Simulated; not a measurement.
What PBEsol and HSE06 cost for Ta8HO20

The system is a supercell of composition Ta8HO20 with a charge of +1 per cell. A run at the HSE06 level (29 atoms, 1×1×1 shifted k mesh) took 35 s, on 8 threads of an Arm Neoverse V2, building on an earlier run. Every run below took under a minute.

Cell: 29 atoms, edges of 12.505, 6.727 and 13.272 Å, angles of 68.6°, 30.1° and 81.3°, 16.82 Å³ per atom. Single points with forces, run with an electronic-structure code. Settings: a 1×1×1 shifted k mesh; no spin polarisation.

Method  Basis                         Gap (eV)  Largest force (eV/Å)  Wall time  Hardware                                            Notes
PBEsol  PAW (an earlier set), 550 eV  3.43      0.039                 2.5 s      1 × NVIDIA H100 + 2 threads, AMD EPYC 7R13 (Zen 3)
r²SCAN  PAW (an earlier set), 500 eV  3.90      0.664                 2.7 s      1 × NVIDIA H100 + 2 threads, AMD EPYC 7R13 (Zen 3)
HSE06   PAW (an earlier set), 420 eV  4.97      0.767                 35 s       8 threads, Arm Neoverse V2                          started from an earlier run; also populations and analysis of states
HSE06   PAW (an earlier set), 420 eV  4.97      0.766                 9.8 s      1 × NVIDIA H100 + 2 threads, AMD EPYC 7R13 (Zen 3)  started from an earlier run; also populations and analysis of states

No ratio to PBEsol is drawn for r²SCAN, HSE06 (CPU) or HSE06 (GPU), since the runs differ in hardware or settings.

The HSE06 (CPU) run was launched with:
    dft run input.yaml --threads 8 --pin off --max-ram 19783MiB --backend cpu --events-out ev --progress --plain --runs-dir out

Times are wall-clock times, each measured once on a host shared with other jobs, which makes it rough. Other jobs may have used the GPU too. The times of the program are those of a development build of December 2026. Gaps lie between the cell's highest filled and lowest empty level on the k mesh. The 1×1×1 mesh is coarse, and a denser one would cost more. The results hold for the settings shown, and need not be converged.
